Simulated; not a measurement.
# What r²SCAN and PBE0 cost for CH2OSn2

CH2OSn2 (SMILES [CH2]1[Sn]2=[Sn]1[O]2) has 6 atoms, and is taken here as neutral and with spin multiplicity 3, which need not be its ground state. A run at the PBE0/def2-TZVPD level (207 basis functions) finished in 4.6 min, on 1 thread of an Intel Xeon at 2.5 GHz (Skylake/Cascade Lake).

Neighbour distances: Sn–Sn 3.16 Å, Sn–O 2.06 Å, Sn–C 2.24 Å, C–H 1.11 to 1.12 Å. Single point, computed with an electronic-structure code. Settings: def2-TZVPD (207 functions); unrestricted; core potential. PBE0 took 4.6 min on 1 thread of an Intel Xeon at 2.5 GHz (Skylake/Cascade Lake). Result: energy −543.02656 hartree.

Another geometry was used too. Neighbour distances: Sn–Sn 3.26 Å, Sn–O 2.06 Å, Sn–C 2.29 Å, C–H 1.10 Å. Single point, run with an electronic-structure code. Settings: def2-SVP (90 functions); unrestricted; no search from other starts; core potential. r²SCAN-D4 took 12 s on 1 thread of an Intel Xeon at 2.5 GHz (Skylake/Cascade Lake). Result: energy −543.10117 hartree.

The PBE0/def2-TZVPD run was launched with `dft run input.yaml --threads 1 --pin off --max-ram 2610MiB --events-out events.jsonl --progress --plain --runs-dir runs`.

Times are wall-clock times, each measured once on a host shared with other jobs, which makes it rough. The program was a development build of December 2026, and later builds may differ in speed. Unless noted, its times include a search for a lower state from other starts. Results belong to these settings; their convergence is not shown here.
